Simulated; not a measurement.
# What PBE and PBE0 cost for Mo4

Mo4 has 4 atoms, and is taken here as neutral and with spin multiplicity 3, which need not be its ground state. A run at the PBE0-D4/def2-TZVPD level (160 basis functions) took 32 s, on 4 threads of an Intel Xeon Platinum 8259CL (Cascade Lake). Every run below took under a minute.

Neighbour distances: Mo–Mo 2.11 to 2.95 Å. Single points, run with an electronic-structure code. Settings: def2-TZVPD (160 functions); unrestricted; no search from other starts; core potential. Each run used 4 threads of an Intel Xeon Platinum 8259CL (Cascade Lake).
- PBE-D4 (started from an earlier run): 21 s; energy −272.85156 hartree
- r²SCAN-D4 (started from an earlier run): 46 s; energy −272.82313 hartree
- PBE0-D4: 32 s; energy −272.61671 hartree

No ratio to PBE-D4 is drawn for r²SCAN-D4 or PBE0-D4, because of different settings or a start from an earlier run. ⟨S²⟩ of the unrestricted determinant reaches 4.51, against 2.00 for a pure spin state.

The PBE0-D4 run was launched with `dft run in.yaml --threads 4 --pin off --events-out ev --progress --plain --max-ram 3916MiB`.

Times are wall-clock times, each measured once on a host shared with other jobs, which makes it rough. The program was a development build of December 2026, and later builds may differ in speed. Results belong to these settings; their convergence is not shown here.
